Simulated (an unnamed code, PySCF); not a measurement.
# The cost of calculations on C5H11NS

C5H11NS (SMILES CN=CC(C)CS) has 18 atoms, and is taken here as neutral and with spin multiplicity 1. A run at the CCSD(T)/def2-SVP level (157 basis functions) took 50 s in the unnamed code, on 4 threads of an Arm Neoverse V1.

Neighbour distances include: C–S 1.82 Å, C–N 1.25 to 1.43 Å, C–C 1.50 to 1.53 Å, S–H 1.33 Å. NMR calculations, computed with PySCF 2.14.0 (with in-house routines). Settings: pcSseg-1 (181 functions); density fitting. Hardware for each run: 1 thread of an Intel Xeon Platinum 8259CL (Cascade Lake).

| Method | Mean C shielding (ppm) | Mean H shielding (ppm) | HOMO–LUMO gap (eV) | Notes |
| --- | --- | --- | --- | --- |
| OPBE | 126.7 | 28.41 | 4.40 | continuum solvent, methanol |
| mPW1PW91 | 123.5 | 28.58 | 6.54 | continuum solvent, chloroform |

Another geometry was used too. Neighbour distances include: C–S 1.83 Å, C–N 1.28 to 1.44 Å, C–C 1.51 to 1.54 Å, S–H 1.37 Å. Single points, run with the unnamed code. Each run used 4 threads of an Arm Neoverse V1.

| Method | Basis | Energy (hartree) | Correlation energy (hartree) | Wall time | Notes |
| --- | --- | --- | --- | --- | --- |
| MP2 | def2-TZVPP (382 functions) | −649.04616 | −1.24371 | 14 s | 11 frozen orbitals |
| CCSD(T) | def2-SVP (157 functions) | −648.51526 | −1.12579 | 50 s | 11 frozen orbitals |

No cost ratio is given, since the runs differ in settings.

Neighbour distances include: C–S 1.82 Å, C–N 1.25 to 1.43 Å, C–C 1.50 to 1.53 Å, S–H 1.33 Å. Single point, computed with the unnamed code. Settings: def2-SVP (157 functions); no search from other starts. r²SCAN-D4 took 2.6 s on 4 threads of an Arm Neoverse V1. Result: energy −649.58587 hartree.

The CCSD(T)/def2-SVP run was launched with `dft run input.yaml --threads 4 --pin off --max-ram 7830MiB --events-out events.jsonl --progress --plain --runs-dir runs`.

Each time is the wall time of a single run on a host shared with other jobs, which makes it rough. The unnamed code was a development build of December 2026, and later builds may differ in speed. Unless noted, its times include a search for a lower state from other starts. The results hold for the settings shown, and need not be converged.
